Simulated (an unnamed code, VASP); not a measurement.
# How long does PBE0 take for IrCo?

The system is a crystal of composition IrCo. A relaxation of cell and atoms at the PBE0 level (2 atoms, 6×6×4 k mesh) took 2.1 min in the unnamed code, on one NVIDIA H100 GPU and 2 threads of an AMD EPYC 7R13 (Zen 3).

Starting cell: 2 atoms, space group P-6m2, edges of 2.675, 2.675 and 4.103 Å, angles of 90°, 90° and 120°, 12.71 Å³ per atom. Relaxations of cell and atoms, computed with the unnamed code. Settings: plane waves to 420 eV with PAW; spin-polarised.

| Method | k mesh | Relaxed volume (Å³/atom) | Gap (eV) | Net moment (μB) | Wall time | Hardware | Notes |
| --- | --- | --- | --- | --- | --- | --- | --- |
| PBE | 18×18×10 | 13.00 | none | 1.98 | 4.9 min | 1 thread, Arm Neoverse N1 |  |
| HF | 6×6×4 | 15.17 | none | 3.14 | 2.4 min | 1 × NVIDIA H100 + 2 threads, AMD EPYC 7R13 (Zen 3) |  |
| PBE0 | 6×6×4 | 12.83 | none | 2.54 | 2.1 min | 1 × NVIDIA H100 + 2 threads, AMD EPYC 7R13 (Zen 3) | also fields on a grid |

No ratio to PBE is drawn for PBE0, since the runs differ in hardware and settings.

The starting cell is the same as at the start above. Relaxations of cell and atoms, run with VASP 6.6.1. Further output: populations. Settings: plane waves to 600 eV with PAW (Co, Ir); spin-polarised.

| Method | k mesh | Relaxed volume (Å³/atom) | Gap (eV) | Net moment (μB) | Hardware |
| --- | --- | --- | --- | --- | --- |
| PBE | 9×9×4 | 13.00 | none | 1.95 | 1 MPI rank, AMD EPYC 9R45 (Zen 5) |
| r²SCAN | 11×11×7 | 12.92 | none | 2.52 | 1 MPI rank, Intel Xeon Platinum 8259CL (Cascade Lake) |

The r²SCAN run was launched with `mpirun -np 1 vasp_std > vasp.out`.

Times are wall-clock times, each measured once on a host shared with other jobs, which makes it rough. Other jobs may have used the GPU too. The times of the unnamed code are those of a development build of December 2026. With spin, its times can include a search for a lower state. The 6×6×4 mesh is coarse, and a denser one would cost more. Some runs may not have reached the lowest state. Results belong to these settings; their convergence is not shown here.
